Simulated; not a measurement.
# What HF and r²SCAN cost for GeSiClF

GeSiClF (SMILES [F][Ge]1[Si][Cl]->1) has 4 atoms, and is taken here as neutral and with spin multiplicity 3, which need not be its ground state. A run at the r²SCAN-D4/def2-SVP level (82 basis functions) needed 2.4 s, on 2 threads of an Arm Neoverse V2.

Neighbour distances: Ge–Cl 2.39 Å, Ge–Si 2.56 Å, Ge–F 1.86 Å, Si–Cl 2.52 Å. Single points, run with an electronic-structure code. Settings: unrestricted. Hardware for each run: 2 threads of an Arm Neoverse V2.

| Method | Basis | Energy (hartree) | Wall time | Notes |
| --- | --- | --- | --- | --- |
| r²SCAN-D4 | def2-SVP (82 functions) | −2925.85839 | 2.4 s | no search from other starts |
| HF | STO-3G (41 functions) | −2889.93051 | 0.38 s |  |

No cost ratio is given, since the runs differ in settings.

The r²SCAN-D4/def2-SVP run was launched with `dft run input.yaml --threads 2 --pin off --max-ram 4350MiB --events-out events.jsonl --progress --plain --runs-dir runs`.

Each time is the wall time of a single run on a host shared with other jobs, which makes it rough. The program was a development build of December 2026, and later builds may differ in speed. Unless noted, its times include a search for a lower state from other starts. The results hold for the settings shown, and need not be converged.
